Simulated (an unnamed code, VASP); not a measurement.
The cost of calculations on NbAu3O4

The system is a crystal of composition NbAu3O4. A relaxation of cell and atoms at the r²SCAN+rVV10 level (8 atoms, 8×8×8 k mesh) took 96 s in the unnamed code, on 4 threads of an Arm Neoverse V1.

Starting cell: 8 atoms, space group I4/mmm, edges of 7.157 Å, angles of 145.6°, 145.6° and 49.4°, 14.54 Å³ per atom. Relaxation of cell and atoms, computed with the unnamed code. Further output: fields on a grid. Settings: plane waves to 500 eV with PAW; an 8×8×8 k mesh; no spin polarisation. r²SCAN+rVV10 took 96 s on 4 threads of an Arm Neoverse V1. Result: relaxed volume 14.66 Å³/atom, no gap.

The cell is the same as at the start above. Single point with forces and stress, run with VASP 6.6.1. Settings: plane waves to 600 eV with PAW (Au, Nb_sv, O); a 6×6×6 k mesh; no spin polarisation; PBEsol. Result: no gap, pressure −0.2 GPa, largest force 0.028 eV/Å.

A busy host probably lengthened the run of PBEsol.

The r²SCAN+rVV10 run was launched with:
    dft run input.yaml --threads 4 --pin off --max-ram 4608MiB --backend cpu --events-out ev --progress --plain --runs-dir out

Each time is the wall time of a single run on a shared host, where other jobs can slow it. The unnamed code was a development build of December 2026, and later builds may differ in speed. The results hold for the settings shown, and need not be converged.
